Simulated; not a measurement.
# Timings for C4H11B: LDA, CCSD(T) and more

C4H11B (SMILES BCC(C)C) has 16 atoms, and is taken here as neutral and with spin multiplicity 1. A run at the CCSD(T)/def2-TZVPP level (309 basis functions) needed 16 min, on 4 threads of an Arm Neoverse V1.

Neighbour distances: C–C 1.52 to 1.53 Å, B–C 1.55 Å, C–H 1.09 to 1.11 Å, B–H 1.20 Å. Single points, run with an electronic-structure code. Each run used 4 threads of an Arm Neoverse V1.

| Method | Basis | Energy (hartree) | Correlation energy (hartree) | HOMO–LUMO gap (eV) | Dipole (D) | Wall time | Notes |
| --- | --- | --- | --- | --- | --- | --- | --- |
| LDA | def2-TZVPP (309 functions) | −182.11604 | – | 4.84 | – | 1.8 s |  |
| BLYP-D4 | def2-TZVPP (309 functions) | −183.84409 | – | 5.12 | – | 2.9 s |  |
| B97M-V | def2-TZVPP (309 functions) | −183.96017 | – | 5.77 | – | 12 s |  |
| r²SCAN-D4 | def2-TZVPP (309 functions) | −183.82145 | – | 5.76 | 0.71 | 6.5 s | also forces |
| HSE06-D4 | def2-TZVPP (309 functions) | −183.69886 | – | 6.66 | – | 4.1 s |  |
| PBE0-D4 | def2-TZVPP (309 functions) | −183.71228 | – | 7.45 | – | 3.7 s |  |
| r²SCANh-D4 | def2-TZVPP (309 functions) | −183.81752 | – | 6.61 | – | 6.5 s |  |
| B2PLYP | def2-TZVPP (309 functions) | −183.75588 | – | – | – | 7.5 s | 5 frozen orbitals |
| MP2 | def2-QZVPP (615 functions) | −183.48196 | −0.86203 | – | – | 40 s | 5 frozen orbitals |
| RPA@PBE | def2-TZVPP (309 functions) | −183.97464 | −1.40898 | – | – | 7.5 s | 5 frozen orbitals |
| CCSD(T) | def2-TZVPP (309 functions) | −183.51776 | −0.90672 | – | – | 16 min | 5 frozen orbitals |

With matching settings and hardware, B2PLYP/def2-TZVPP took about 4.3 times as long as LDA/def2-TZVPP, RPA@PBE/def2-TZVPP about 4.3 times and CCSD(T)/def2-TZVPP about 560 times. No ratio to LDA/def2-TZVPP is drawn for r²SCAN-D4/def2-TZVPP or MP2/def2-QZVPP, since the runs differ in settings.

The CCSD(T)/def2-TZVPP run was launched with `dft run in.yaml --threads 4 --pin off --events-out ev --progress --plain --max-ram 10444MiB`.

Times are wall-clock times, each measured once on a host shared with other jobs, which makes it rough. The program was a development build of December 2026, and later builds may differ in speed. Unless noted, its times include a search for a lower state from other starts. The results hold for the settings shown, and need not be converged.
